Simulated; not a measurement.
# What HF and r²SCAN cost for C2BeS2

C2BeS2 has 5 atoms, and is taken here as neutral and with spin multiplicity 1. A run at the r²SCAN-D4/def2-SVP level (73 basis functions) needed 16 s, on 2 threads of an Arm Neoverse N1. Every run below took under a minute.

Neighbour distances: C–S 1.60 Å, Be–S 1.89 Å, C–C 1.24 Å, Be–C 1.63 Å. Single points, run with an electronic-structure code. Each one ran with 2 threads of an Arm Neoverse N1.

| Method | Basis | Energy (hartree) | Wall time | Notes |
| --- | --- | --- | --- | --- |
| r²SCAN-D4 | def2-SVP (73 functions) | −886.82427 | 16 s | no search from other starts |
| HF | STO-3G (33 functions) | −875.44708 | 2.4 s |  |

No cost ratio is given, since the runs differ in settings.

The r²SCAN-D4/def2-SVP run was launched with `dft run input.yaml --threads 2 --pin off --max-ram 4350MiB --events-out events.jsonl --progress --plain --runs-dir runs`.

Times are wall-clock times, each measured once on a host shared with other jobs, which makes it rough. The program was a development build of December 2026, and later builds may differ in speed. Unless noted, its times include a search for a lower state from other starts. Results belong to these settings; their convergence is not shown here.
